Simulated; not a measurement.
How long does CCSD(T) take for AlCl3F?

AlCl3F (SMILES [Cl][Al]([Cl])[Cl].[F-]) has 5 atoms, and is taken here with a charge of −1 and with spin multiplicity 1. A run at the CCSD(T)/def2-TZVPPD level (241 basis functions) took 30 s, on 4 threads of an Intel Xeon 6975P-C (Granite Rapids). Every run below took under a minute.

Neighbour distances: Al–Cl 2.16 Å. No bond of normal length joins F and AlCl3, which come within 3.35 Å. Single points, computed with an electronic-structure code. Settings: def2-TZVPPD (241 functions). Each run used 4 threads of an Intel Xeon 6975P-C (Granite Rapids).

Method     Energy (hartree)  Correlation energy (hartree)  HOMO–LUMO gap (eV)  Wall time  Notes
PBE-D4     −1722.44504       –                             –                   1.6 s
r²SCAN-D4  −1723.07230       –                             –                   2.1 s
B3LYP-D4   −1723.30403       –                             –                   1.8 s
PBE0-D4    −1722.56386       –                             3.60                1.9 s
ωB97M-V    −1723.12401       –                             –                   4.0 s
CCSD(T)    −1721.18116       −1.00470                      –                   30 s       21 frozen orbitals

At the same numerical settings on the same kind of machine, r²SCAN-D4 took about 1.3 times as long as PBE-D4, ωB97M-V about 2.6 times and CCSD(T) about 19 times.

The CCSD(T) run was launched with:
    dft run in.yaml --threads 4 --pin off --events-out ev --progress --plain --max-ram 9574MiB

Times are wall-clock times, each measured once on a host shared with other jobs, which makes it rough. The program was a development build of December 2026, and later builds may differ in speed. Unless noted, its times include a search for a lower state from other starts. Results belong to these settings; their convergence is not shown here.
